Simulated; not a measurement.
# C10H8O4W at 4 levels of theory: results, times and hardware

C10H8O4W has 23 atoms, and is taken here as neutral and with spin multiplicity 3, which need not be its ground state. A run at the MP2/def2-SVP level (268 basis functions) needed 31 s, on 4 threads of an Arm Neoverse V2, building on an earlier run. Every run below took under a minute.

Neighbour distances: W–C 1.98 to 2.42 Å, C–O 1.16 to 1.19 Å, C–C 1.42 to 1.49 Å, C–H 1.09 to 1.10 Å. No bond of normal length joins C8H5O3W and C2H3O, which come within 2.75 Å. Single points, run with an electronic-structure code. Settings: def2-SVP (268 functions); unrestricted; no search from other starts; core potential; started from an earlier run. Each run used 4 threads of an Arm Neoverse V2.

| Method | Energy (hartree) | Correlation energy (hartree) | Wall time | Notes |
| --- | --- | --- | --- | --- |
| PBE-D4 | −752.67116 | – | 14 s |  |
| r²SCAN-D4 | −753.05448 | – | 31 s |  |
| PBE0-D4 | −752.61245 | – | 24 s |  |
| MP2 | −751.04182 | −2.41803 | 31 s | 14 frozen orbitals |

No ratio to PBE-D4 is drawn for r²SCAN-D4, PBE0-D4 or MP2, because of a start from an earlier run.

The MP2 run was launched with `dft run in.yaml --threads 4 --pin off --events-out ev --progress --plain --max-ram 6963MiB`.

Times are wall-clock times, each measured once on a host shared with other jobs, which makes it rough. The program was a development build of December 2026, and later builds may differ in speed. Results belong to these settings; their convergence is not shown here.
